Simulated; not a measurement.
# What HF and r²SCAN cost for CH7Si2Zn

CH7Si2Zn has 11 atoms, and is taken here with a charge of +1 and with spin multiplicity 1. A run at the r²SCAN-D4/def2-SVP level (116 basis functions) took 1.5 s, on 2 threads of an Intel Xeon 6975P-C (Granite Rapids). Every run below took under ten seconds.

Neighbour distances: Zn–Si 2.41 Å, Si–C 1.90 Å, Si–H 1.45 to 1.57 Å, C–H 1.09 Å. No bond of normal length joins CH6Si and ZnSiH, which come within 2.18 Å. Single points, computed with an electronic-structure code. Each run used 2 threads of an Intel Xeon 6975P-C (Granite Rapids).
- r²SCAN-D4 (def2-SVP, 116 functions; no search from other starts): 1.5 s; energy −2399.79816 hartree, HOMO–LUMO gap 2.51 eV
- HF (STO-3G, 48 functions): 0.95 s; energy −2369.73918 hartree

No ratio is drawn from the two times, since the runs differ in settings.

The r²SCAN-D4/def2-SVP run was launched with `dft run input.yaml --threads 2 --pin off --max-ram 4350MiB --events-out events.jsonl --progress --plain --runs-dir runs`.

Each time is the wall time of a single run on a host shared with other jobs, which makes it rough. The program was a development build of December 2026, and later builds may differ in speed. Unless noted, its times include a search for a lower state from other starts. The results hold for the settings shown, and need not be converged.
